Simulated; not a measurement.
# Timings for C6H8Si: PBE, CCSD(T) and more

C6H8Si has 15 atoms, and is taken here as neutral and with spin multiplicity 1. A run at the CCSD(T)/def2-SVP level (142 basis functions) took 21 s, on 4 threads of an Intel Xeon at 2.7 GHz, building on an earlier run. Every run below took under a minute.

Neighbour distances: Si–C 1.84 to 1.87 Å, C–C 1.22 Å, C–H 1.08 to 1.10 Å. Single points, run with an electronic-structure code. Settings: no search from other starts. Hardware for each run: 4 threads of an Intel Xeon at 2.7 GHz.

| Method | Basis | Energy (hartree) | Correlation energy (hartree) | HOMO–LUMO gap (eV) | Wall time | Notes |
| --- | --- | --- | --- | --- | --- | --- |
| PBE-D4 | def2-TZVP (271 functions) | −522.49410 | – | 5.51 | 2.9 s | started from an earlier run |
| r²SCAN-D4 | def2-TZVP (271 functions) | −522.78487 | – | 5.97 | 5.5 s | started from an earlier run |
| HF | def2-TZVP (271 functions) | −520.82048 | – | 13.87 | 4.1 s | started from an earlier run |
| B3LYP-D4 | 6-31G (83 functions) | −522.79201 | – | 7.68 | 1.7 s |  |
| PBE0-D4 | def2-TZVP (271 functions) | −522.54515 | – | 7.65 | 5.5 s | started from an earlier run |
| r²SCAN0-D4 | def2-TZVP (271 functions) | −522.75356 | – | 7.93 | 7.0 s | started from an earlier run |
| MP2 | def2-TZVP (271 functions) | −521.86973 | −1.04924 | – | 6.5 s | 11 frozen orbitals; started from an earlier run |
| RPA@PBE | def2-TZVP (271 functions) | −522.47390 | −1.71969 | – | 9.0 s | 11 frozen orbitals; started from an earlier run |
| CCSD(T) | def2-SVP (142 functions) | −521.43370 | −0.97713 | – | 21 s | 11 frozen orbitals; started from an earlier run |

No ratio to PBE-D4/def2-TZVP is drawn for the higher levels, because of different settings or a start from an earlier run.

The CCSD(T)/def2-SVP run was launched with `dft run in.yaml --threads 4 --pin off --events-out ev --progress --plain --max-ram 4787MiB`.

Each time is the wall time of a single run on a shared host, where other jobs can slow it. The times of the program are those of a development build of December 2026. The results hold for the settings shown, and need not be converged.
